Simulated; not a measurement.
# LiBTe at 2 levels of theory: results, times and hardware

LiBTe (SMILES [Li][B]=[Te]) has 3 atoms, and is taken here as neutral and with spin multiplicity 3, which need not be its ground state. A run at the PBE0/def2-TZVPD level (113 basis functions) finished in 30 s, on 1 thread of an Intel Xeon 6975P-C (Granite Rapids). Every run below took under a minute.

Neighbour distances: B–Te 1.99 Å, Li–B 2.11 Å. Single point, computed with an electronic-structure code. Settings: def2-TZVPD (113 functions); unrestricted; core potential. PBE0 took 30 s on 1 thread of an Intel Xeon 6975P-C (Granite Rapids). Result: energy −300.23305 hartree.

Another geometry was used too. Neighbour distances: B–Te 1.94 Å, Li–B 1.99 Å. Single point, computed with an electronic-structure code. Settings: def2-SVP (49 functions); unrestricted; no search from other starts; core potential. r²SCAN-D4 took 1.6 s on 1 thread of an Intel Xeon 6975P-C (Granite Rapids). Result: energy −300.32061 hartree.

The PBE0/def2-TZVPD run was launched with `dft run input.yaml --threads 1 --pin off --max-ram 2610MiB --events-out events.jsonl --progress --plain --runs-dir runs`.

Each time is the wall time of a single run on a host shared with other jobs, which makes it rough. The program was a development build of December 2026, and later builds may differ in speed. Unless noted, its times include a search for a lower state from other starts. The results hold for the settings shown, and need not be converged.
